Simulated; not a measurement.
# How long does HSE06 take for WOF4?

The system is a crystal of composition WOF4. A run at the HSE06 level (6 atoms, 4×4×4 k mesh) needed 60 s, on 4 threads of an Intel Xeon Platinum 8375C (Ice Lake). Every run below took under five minutes.

Cell: 6 atoms, space group I4, edges of 4.886 Å, angles of 99.4°, 99.4° and 132.3°, 13.16 Å³ per atom. Single points with forces, stress and bands on a path, computed with an electronic-structure code. Settings: no spin polarisation. Hardware for each run: 4 threads of an Intel Xeon Platinum 8375C (Ice Lake).

| Method | Basis | k mesh | Gap (eV) | Pressure (GPa) | Largest force (eV/Å) | Wall time | Notes |
| --- | --- | --- | --- | --- | --- | --- | --- |
| PBE | PAW, 420 eV | 8×8×8 | 4.61 | 6.7 | 0.531 | 6.2 s |  |
| r²SCAN | PAW, 500 eV | 8×8×8 | 5.01 | 1.0 | 0.052 | 9.5 s | also fields on a grid |
| HF | PAW, 420 eV | 4×4×4 | 15.17 | −5.8 | 2.426 | 58 s | also fields on a grid |
| HSE06 | PAW, 420 eV | 4×4×4 | 6.31 | 0.0 | 0.658 | 60 s |  |
| PBE0 | PAW, 420 eV | 4×4×4 | 7.10 | 0.0 | 0.651 | 61 s |  |

No ratio to PBE is drawn for r²SCAN, HSE06 or PBE0, since the runs differ in settings.

Starting cell: 6 atoms, space group I4, edges of 5.134 Å, angles of 98.8°, 98.8° and 134.1°, 14.92 Å³ per atom. Relaxations of cell and atoms, computed with an electronic-structure code. Settings: a 6×6×6 k mesh; no spin polarisation. Each run used 4 threads of an Intel Xeon Platinum 8375C (Ice Lake).

| Method | Basis | Relaxed volume (Å³/atom) | Gap (eV) | Wall time |
| --- | --- | --- | --- | --- |
| PBE-D4 | PAW, 420 eV | 14.91 | 4.60 | 7.0 s |
| r²SCAN+rVV10 | PAW, 500 eV | 13.16 | 5.01 | 81 s |

No cost ratio is given, since the runs differ in settings.

The HSE06 run was launched with `dft run input.yaml --threads 4 --pin off --max-ram 5529MiB --backend cpu --events-out ev --progress --plain --runs-dir out`.

Each time is the wall time of a single run on a host shared with other jobs, which makes it rough. The times of the program are those of a development build of December 2026. Gaps are read on the k mesh, which can miss the band edges. The results hold for the settings shown, and need not be converged.
